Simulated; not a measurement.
C5H6F2Se: results and run times by method

C5H6F2Se (SMILES CC1(F)[Se]C=CC1F) has 14 atoms, and is taken here as neutral and with spin multiplicity 1. A run at the CCSD(T)/def2-SVP level (160 basis functions) finished in 43 s, on 4 threads of an Intel Xeon Platinum 8488C (Sapphire Rapids).

Neighbour distances: C–Se 1.89 to 2.00 Å, C–F 1.38 to 1.39 Å, C–C 1.34 to 1.54 Å, C–H 1.09 to 1.11 Å. Single points, run with an electronic-structure code. Each run used 4 threads of an Intel Xeon Platinum 8488C (Sapphire Rapids).

Method   Basis                       Energy (hartree)  Correlation energy (hartree)  Wall time  Notes
MP2      def2-TZVPP (349 functions)  −2793.26269       −1.58588                      11 s       16 frozen orbitals
CCSD(T)  def2-SVP (160 functions)    −2792.27559       −1.36237                      43 s       16 frozen orbitals

No ratio is drawn from the two times, since the runs differ in settings.

Another geometry was used too. Neighbour distances: C–Se 1.88 to 2.01 Å, C–F 1.38 Å, C–C 1.33 to 1.54 Å, C–H 1.08 to 1.10 Å. Single point, run with an electronic-structure code. Settings: def2-SVP (160 functions); no search from other starts. r²SCAN-D4 took 1.7 s on 4 threads of an Intel Xeon Platinum 8488C (Sapphire Rapids). Result: energy −2794.56097 hartree.

The CCSD(T)/def2-SVP run was launched with:
    dft run input.yaml --threads 4 --pin off --max-ram 7830MiB --events-out events.jsonl --progress --plain --runs-dir runs

Times are wall-clock times, each measured once on a shared host, where other jobs can slow it. The program was a development build of December 2026, and later builds may differ in speed. Unless noted, its times include a search for a lower state from other starts. Results belong to these settings; their convergence is not shown here.
